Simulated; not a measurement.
# What PBE and BHLYP cost for MnNH2O3

MnNH2O3 has 7 atoms, and is taken here as neutral and with spin multiplicity 1. A geometry optimisation at the BHLYP-D4/def2-TZVP level (181 basis functions) needed 2.1 min, on 1 thread of an Arm Neoverse V2. Every run below took under ten minutes.

Neighbour distances at the start: Mn–O 1.57 to 1.58 Å, Mn–N 1.80 Å, N–H 1.03 Å. Geometry optimisations, run with an electronic-structure code.

| Method | Basis | Energy (hartree) | Dipole (D) | Wall time | Hardware |
| --- | --- | --- | --- | --- | --- |
| PBE-D4 | def2-SVP (97 functions) | −1431.78100 | 3.28 | 27 s | 1 thread, Arm Neoverse V2 |
| HF | def2-TZVP (181 functions) | −1429.59413 | 2.60 | 5.6 min | 1 thread, Arm Neoverse N1 |
| BHLYP-D4 | def2-SVP (97 functions) | −1431.82746 | 2.77 | 64 s | 1 thread, Arm Neoverse V2 |
| BHLYP-D4 | def2-TZVP (181 functions) | −1432.34553 | 2.68 | 2.1 min | 1 thread, Arm Neoverse V2 |

No ratio to PBE-D4/def2-SVP is drawn for BHLYP-D4/def2-SVP or BHLYP-D4/def2-TZVP, because of different settings or possibly different numbers of steps.

The BHLYP-D4/def2-TZVP run was launched with `dft run input.yaml --threads 1 --pin off --max-ram 2560MiB --backend cpu --events-out ev --progress --plain --runs-dir out`.

Times are wall-clock times, each measured once on a host shared with other jobs, which makes it rough. The times of the program are those of a development build of December 2026. Unless noted, its times include a search for a lower state from other starts. The results hold for the settings shown, and need not be converged.
